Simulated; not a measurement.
What PBE and r²SCAN cost for LiGa

The system is a crystal of composition LiGa. A relaxation of cell and atoms at the r²SCAN level (4 atoms, 12×12×12 k mesh) took 3.2 min, on 2 threads of an Arm Neoverse V1. Every run below took under five minutes.

Starting cell: 4 atoms, space group R3m, edges of 5.134 Å, angles of 49°, 17.70 Å³ per atom. Relaxation of cell and atoms, computed with an electronic-structure code. Settings: plane waves to 500 eV with PAW; a 12×12×12 k mesh; no spin polarisation. r²SCAN took 3.2 min on 2 threads of an Arm Neoverse V1. Result: relaxed volume 18.07 Å³/atom, no gap.

Starting cell: 2 atoms, space group R-3m, edges of 4.100 Å, angles of 48°, 17.46 Å³ per atom. Relaxation of cell and atoms, run with an electronic-structure code. Settings: plane waves to 420 eV with PAW; a 7×7×7 k mesh; no spin polarisation. PBE took 17 s on 1 thread of an Arm Neoverse V1. Result: relaxed volume 16.80 Å³/atom, no gap.

The r²SCAN run was launched with:
    dft run input.yaml --threads 2 --pin off --max-ram 5120MiB --backend cpu --events-out ev --progress --plain --runs-dir out

Times are wall-clock times, each measured once on a host shared with other jobs, which makes it rough. The times of the program are those of a development build of December 2026. The results hold for the settings shown, and need not be converged.
